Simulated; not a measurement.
Timings for YW22S48: r²SCAN and HSE06

The system is a supercell of composition YW22S48 with a charge of −4 per cell. A run at the HSE06 level (71 atoms, 1×1×1 shifted k mesh) took 60 s, on one NVIDIA H100 GPU and 4 threads of an AMD EPYC 7R13 (Zen 3). Every run below took under five minutes.

Cell: 71 atoms, edges of 10.833, 10.833 and 12.165 Å, angles of 90°, 90° and 120°, 17.41 Å³ per atom. Single points with forces, run with an electronic-structure code. Settings: a 1×1×1 shifted k mesh; spin-polarised; total moment held. Each one ran with one NVIDIA H100 GPU and 4 threads of an AMD EPYC 7R13 (Zen 3).

Method  Basis                         Gap (eV)  Largest force (eV/Å)  Net moment (μB)  Wall time
r²SCAN  PAW (an earlier set), 500 eV  0.39      0.317                 1.00             17 s
HSE06   PAW (an earlier set), 420 eV  –         0.553                 –                60 s

No cost ratio is given, since the runs differ in settings. At one k point in this cell, the results of HSE06 may be off.

Times are wall-clock times, each measured once on a host shared with other jobs, which makes it rough. Other jobs may have used the GPU too. The program was a development build of December 2026, and later builds may differ in speed. With spin, its times can include a search for a lower state. Gaps lie between the cell's highest filled and lowest empty level on the k mesh. Results belong to these settings; their convergence is not shown here.
